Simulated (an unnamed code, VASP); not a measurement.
# What r²SCAN cost for RhBr2F

The system is a crystal of composition RhBr2F. A run at the r²SCAN level (4 atoms, 6×6×10 k mesh) finished in 5.4 min in the unnamed code, on 1 thread of an Arm Neoverse V1.

Starting cell: 4 atoms, space group C2/m, edges of 5.272, 5.272 and 4.001 Å, angles of 102.6°, 102.6° and 81.8°, 26.35 Å³ per atom. Relaxation of cell and atoms, run with VASP 6.6.1. Further output: populations. Settings: plane waves to 600 eV with PAW (Br, F, Rh_pv); a 4×4×4 k mesh; spin-polarised; PBE. Result: relaxed volume 29.09 Å³/atom, no gap, net moment 2.02 μB.

Another cell: 4 atoms, space group C2/m, edges of 5.686, 5.686 and 3.997 Å, angles of 99.9°, 99.9° and 85.9°, 31.31 Å³ per atom. Single point with forces, stress and populations, run with the unnamed code. Settings: plane waves to 500 eV with PAW; a 6×6×10 k mesh; spin-polarised. r²SCAN took 5.4 min on 1 thread of an Arm Neoverse V1. Result: no gap, pressure −1.2 GPa, largest force 0.158 eV/Å, net moment 2.00 μB.

The r²SCAN run was launched with `dft run input.yaml --threads 1 --pin off --max-ram 2560MiB --backend cpu --events-out ev --progress --plain --runs-dir out`.

Times are wall-clock times, each measured once on a shared host, where other jobs can slow it. The unnamed code was a development build of December 2026, and later builds may differ in speed. With spin, its times can include a search for a lower state. Some runs may not have reached the lowest state. Results belong to these settings; their convergence is not shown here.
